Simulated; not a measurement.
# Ga2BHF at 3 levels of theory: results, times and hardware

Ga2BHF has 5 atoms, and is taken here with a charge of +1 and with spin multiplicity 3, which need not be its ground state. A run at the CCSD(T)/def2-TZVP level (164 basis functions) needed 83 s, on 2 threads of an Intel Xeon 6975P-C (Granite Rapids). Every run below took under five minutes.

Neighbour distances: Ga–F 2.17 Å, Ga–B 2.19 Å, B–F 1.54 Å, B–H 1.16 Å. Single points, run with an electronic-structure code. Settings: unrestricted. Hardware for each run: 2 threads of an Intel Xeon 6975P-C (Granite Rapids).

| Method | Basis | Energy (hartree) | Wall time | Notes |
| --- | --- | --- | --- | --- |
| r²SCAN-D4 | def2-SVP (97 functions) | −3974.05431 | 2.7 s | no search from other starts |
| HF | STO-3G (47 functions) | −3924.74184 | 16 s |  |

No ratio is drawn from the two times, since the runs differ in settings. ⟨S²⟩ of the unrestricted determinant reaches 3.07, against 2.00 for a pure spin state.

Another geometry was used too. Neighbour distances: Ga–F 2.17 Å, Ga–B 2.10 Å, B–F 1.42 Å, B–H 1.20 Å. Single point, run with an electronic-structure code. Settings: def2-TZVP (164 functions); unrestricted. CCSD(T) (20 frozen orbitals) took 83 s on 2 threads of an Intel Xeon 6975P-C (Granite Rapids). Result: energy −3971.77934 hartree, correlation energy −0.74132 hartree.

The CCSD(T)/def2-TZVP run was launched with `dft run input.yaml --threads 2 --pin off --max-ram 4350MiB --events-out events.jsonl --progress --plain --runs-dir runs`.

Times are wall-clock times, each measured once on a shared host, where other jobs can slow it. The times of the program are those of a development build of December 2026. Unless noted, its times include a search for a lower state from other starts. The results hold for the settings shown, and need not be converged.
